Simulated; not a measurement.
# How long does CCSD(T) take for BSiNH5?

BSiNH5 has 8 atoms, and is taken here as neutral and with spin multiplicity 2. A run at the CCSD(T)/def2-TZVPP level (174 basis functions) took 2.0 min, on 2 threads of an Arm Neoverse V1.

Neighbour distances include: B–Si 1.95 Å, B–N 1.61 Å, Si–H 1.52 Å, N–H 1.02 Å. Single points, run with an electronic-structure code. Settings: def2-TZVPP (174 functions); unrestricted. Hardware for each run: 2 threads of an Arm Neoverse V1.
- PBE-D4: 5.5 s; energy −371.79032 hartree
- r²SCAN-D4: 12 s; energy −371.97216 hartree
- B3LYP-D4: 6.5 s; energy −372.08666 hartree
- PBE0-D4: 6.5 s; energy −371.82843 hartree
- ωB97M-V: 24 s; energy −371.97822 hartree
- CCSD(T) (7 frozen orbitals): 2.0 min; energy −371.41931 hartree, correlation energy −0.49069 hartree

No ratio to PBE-D4 is drawn for the higher levels, because of different settings or searches for a lower state.

The CCSD(T) run was launched with `dft run in.yaml --threads 2 --pin off --events-out ev --progress --plain --max-ram 4352MiB`.

Each time is the wall time of a single run on a host shared with other jobs, which makes it rough. The program was a development build of December 2026, and later builds may differ in speed. Unless noted, its times include a search for a lower state from other starts. The results hold for the settings shown, and need not be converged.
